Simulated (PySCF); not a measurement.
# How long does PBE0 take for C7H4O3?

C7H4O3 (SMILES O=CC1=CC=CC(=O)C1=O) has 14 atoms, and is taken here as neutral and with spin multiplicity 1. An NMR calculation at the PBE0/pcSseg-1 level (190 basis functions) needed 36 s in PySCF, on 1 thread of an Intel Xeon Platinum 8488C (Sapphire Rapids). Every run below took under a minute.

Neighbour distances: C–O 1.20 to 1.21 Å, C–C 1.34 to 1.54 Å, C–H 1.08 to 1.10 Å. NMR calculations, run with PySCF 2.14.0 (with in-house routines). Settings: density fitting. Each run used 1 thread of an Intel Xeon Platinum 8488C (Sapphire Rapids).
- PBE0 (pcSseg-1, 190 functions; also field gradients, a triplet excitation and fields on a grid): 36 s; mean C shielding 25.7 ppm, mean H shielding 23.64 ppm, HOMO–LUMO gap 3.12 eV
- ωB97X-D (6-31G, 98 functions): 14 s; mean C shielding 47.9 ppm, mean H shielding 24.66 ppm, HOMO–LUMO gap 6.75 eV

No cost ratio is given, since the runs differ in settings.

Each time is the wall time of a single run on a host shared with other jobs, which makes it rough. The results hold for the settings shown, and need not be converged.
